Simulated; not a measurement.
# CH4FSi at 2 levels of theory: results, times and hardware

CH4FSi has 7 atoms, and is taken here with a charge of +1 and with spin multiplicity 1. A run at the r²SCAN-D4/def2-SVP level (66 basis functions) finished in 1.6 s, on 1 thread of an Arm Neoverse V1.

Neighbour distances: C–F 1.31 Å, Si–H 1.46 Å, C–H 1.11 Å. No bond of normal length joins CHF and SiH3, which come within 2.35 Å. Single points, computed with an electronic-structure code. Each run used 1 thread of an Arm Neoverse V1.
- r²SCAN-D4 (def2-SVP, 66 functions; no search from other starts): 1.6 s; energy −429.04589 hartree
- HF (STO-3G, 23 functions): 0.12 s; energy −422.99064 hartree

No cost ratio is given, since the runs differ in settings.

The r²SCAN-D4/def2-SVP run was launched with `dft run input.yaml --threads 1 --pin off --max-ram 2610MiB --events-out events.jsonl --progress --plain --runs-dir runs`.

Each time is the wall time of a single run on a shared host, where other jobs can slow it. The program was a development build of December 2026, and later builds may differ in speed. Unless noted, its times include a search for a lower state from other starts. The results hold for the settings shown, and need not be converged.
